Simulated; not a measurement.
# The cost of calculations on C2H9GeO2

C2H9GeO2 (SMILES C[O+](C)[GeH2][OH]) has 14 atoms, and is taken here with a charge of +1 and with spin multiplicity 1. A run at the r²SCAN-D4/def2-SVP level (133 basis functions) took 4.8 s, on 2 threads of an Intel Xeon at 2.5 GHz (Skylake/Cascade Lake).

Neighbour distances include: Ge–O 1.67 to 2.11 Å, C–O 1.43 Å, Ge–H 1.49 to 1.50 Å, O–H 0.96 Å. Single points, computed with an electronic-structure code. Hardware for each run: 2 threads of an Intel Xeon at 2.5 GHz (Skylake/Cascade Lake).
- r²SCAN-D4 (def2-SVP, 133 functions; no search from other starts): 4.8 s; energy −2308.25082 hartree
- HF (STO-3G, 47 functions): 0.79 s; energy −2279.36482 hartree

No ratio is drawn from the two times, since the runs differ in settings.

The r²SCAN-D4/def2-SVP run was launched with `dft run input.yaml --threads 2 --pin off --max-ram 4350MiB --events-out events.jsonl --progress --plain --runs-dir runs`.

Each time is the wall time of a single run on a shared host, where other jobs can slow it. The times of the program are those of a development build of December 2026. Unless noted, its times include a search for a lower state from other starts. Results belong to these settings; their convergence is not shown here.
